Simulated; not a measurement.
The cost of calculations on PdTe2

PdTe2 has 3 atoms, and is taken here as neutral and with spin multiplicity 1. A run at the CCSD(T)/def2-TZVPP level (156 basis functions) needed 59 s, on 4 threads of an Arm Neoverse V1, building on an earlier run.

Neighbour distances: Te–Te 2.68 Å, Pd–Te 2.57 Å. Single points, computed with an electronic-structure code. Settings: no search from other starts; core potential. Each run used 4 threads of an Arm Neoverse V1.

Method      Basis                       Energy (hartree)  Correlation energy (hartree)  HOMO–LUMO gap (eV)  Dipole (D)  Wall time  Notes
BLYP-D4     def2-TZVP (140 functions)   −663.90928        –                             –                   –           3.6 s      started from an earlier run
PBE-D4      def2-TZVP (140 functions)   −664.04340        –                             –                   2.21        2.5 s      started from an earlier run; also forces
B97M-V      def2-TZVP (140 functions)   −663.98189        –                             0.05                –           8.5 s      started from an earlier run
r²SCAN-D4   def2-TZVP (140 functions)   −664.27658        –                             –                   –           4.1 s      started from an earlier run
HF          def2-SVP (83 functions)     −661.02873        –                             –                   3.52        3.1 s      also forces
LC-ωPBE     def2-TZVP (140 functions)   −664.08139        –                             5.51                –           4.4 s      started from an earlier run
PBE0-D4     def2-TZVP (140 functions)   −664.03706        –                             1.33                –           2.9 s      started from an earlier run
r²SCANh-D4  def2-TZVP (140 functions)   −664.23224        –                             0.49                –           3.9 s      started from an earlier run
B2PLYP      def2-TZVP (140 functions)   −663.52635        –                             –                   –           4.2 s      8 frozen orbitals; started from an earlier run
MP2         def2-TZVP (140 functions)   −662.52135        −1.43837                      –                   –           3.0 s      8 frozen orbitals; started from an earlier run
CCSD(T)     def2-TZVPP (156 functions)  −662.64266        −1.55831                      –                   –           59 s       8 frozen orbitals; started from an earlier run

No ratio to PBE-D4/def2-TZVP is drawn for the higher levels, since the runs differ in settings.

The CCSD(T)/def2-TZVPP run was launched with:
    dft run in.yaml --threads 4 --pin off --events-out ev --progress --plain --max-ram 3916MiB

Each time is the wall time of a single run on a shared host, where other jobs can slow it. The program was a development build of December 2026, and later builds may differ in speed. The results hold for the settings shown, and need not be converged.
